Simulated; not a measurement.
# CH5BN2: results and run times by method

CH5BN2 has 9 atoms, and is taken here as neutral and with spin multiplicity 1. A run at the CCSD(T)/def2-TZVPP level (194 basis functions) took 59 s, on 2 threads of an Arm Neoverse V2. Every run below took under five minutes.

Neighbour distances include: C–N 1.28 to 1.32 Å, B–N 1.60 Å, B–C 1.57 Å, N–H 1.00 to 1.01 Å. Single points, computed with an electronic-structure code. Each one ran with 2 threads of an Arm Neoverse V2.

| Method | Basis | Energy (hartree) | Correlation energy (hartree) | HOMO–LUMO gap (eV) | Dipole (D) | Wall time | Notes |
| --- | --- | --- | --- | --- | --- | --- | --- |
| BLYP-D4 | def2-TZVPP (194 functions) | −175.45420 | – | 5.10 | – | 2.1 s |  |
| revPBE-D4 | def2-TZVPP (194 functions) | −175.47730 | – | 5.10 | – | 1.9 s |  |
| B97M-V | def2-TZVPP (194 functions) | −175.49925 | – | 5.75 | – | 8.0 s |  |
| r²SCAN-D4 | def2-TZVPP (194 functions) | −175.40550 | – | 5.61 | 5.13 | 4.1 s | also forces |
| HSE06-D4 | def2-TZVPP (194 functions) | −175.29166 | – | 6.64 | – | 2.8 s |  |
| PBE0-D4 | def2-TZVPP (194 functions) | −175.30184 | – | 7.43 | – | 2.6 s |  |
| r²SCANh-D4 | def2-TZVPP (194 functions) | −175.39671 | – | 6.50 | – | 4.4 s |  |
| B2PLYP | def2-TZVPP (194 functions) | −175.35746 | – | – | – | 4.6 s | 4 frozen orbitals |
| MP2 | def2-QZVPP (378 functions) | −175.13124 | −0.72687 | – | – | 18 s | 4 frozen orbitals |
| RPA@PBE | def2-TZVPP (194 functions) | −175.46188 | −1.10713 | – | – | 4.6 s | 4 frozen orbitals |
| CCSD(T) | def2-TZVPP (194 functions) | −175.13358 | −0.73735 | – | – | 59 s | 4 frozen orbitals |

At the same numerical settings on the same kind of machine, B2PLYP/def2-TZVPP took about 2.2 times as long as BLYP-D4/def2-TZVPP, RPA@PBE/def2-TZVPP about 2.2 times and CCSD(T)/def2-TZVPP about 28 times. No ratio to BLYP-D4/def2-TZVPP is drawn for r²SCAN-D4/def2-TZVPP or MP2/def2-QZVPP, since the runs differ in settings.

The CCSD(T)/def2-TZVPP run was launched with `dft run in.yaml --threads 2 --pin off --events-out ev --progress --plain --max-ram 4352MiB`.

Times are wall-clock times, each measured once on a host shared with other jobs, which makes it rough. The program was a development build of December 2026, and later builds may differ in speed. Unless noted, its times include a search for a lower state from other starts. Results belong to these settings; their convergence is not shown here.
